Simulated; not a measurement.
# What B3LYP5 and r²SCAN50 cost for CH7BO2Si

CH7BO2Si has 12 atoms, and is taken here with a charge of −1 and with spin multiplicity 2. A run at the r²SCAN50/aug-pcseg-2 level (395 basis functions) took 50 s, on 4 threads of an AMD EPYC 9R45 (Zen 5). Every run below took under a minute.

Neighbour distances include: Si–O 1.66 Å, C–O 1.38 Å, B–O 1.13 to 1.55 Å, Si–H 1.26 to 1.67 Å. The geometry need not be a minimum. Single point, computed with an electronic-structure code. Settings: aug-pcseg-2 (395 functions); unrestricted. r²SCAN50 took 50 s on 4 threads of an AMD EPYC 9R45 (Zen 5). Result: energy −506.94041 hartree.

Another geometry was used too. Neighbour distances: Si–O 2.07 Å, C–O 1.76 Å, B–O 1.69 Å. No bond of normal length joins its 8 pieces, which come within 1.36 Å. The geometry need not be a minimum. Single point with forces, computed with an electronic-structure code. Settings: STO-3G (36 functions); unrestricted; density fitting. B3LYP5 took 0.80 s on 4 threads of an AMD EPYC 9R45 (Zen 5). Result: energy −500.21496 hartree.

The r²SCAN50/aug-pcseg-2 run was launched with `dft run in.yaml --threads 4 --pin off --events-out ev --progress --plain --max-ram 10444MiB`.

Times are wall-clock times, each measured once on a shared host, where other jobs can slow it. The program was a development build of December 2026, and later builds may differ in speed. Unless noted, its times include a search for a lower state from other starts. Results belong to these settings; their convergence is not shown here.
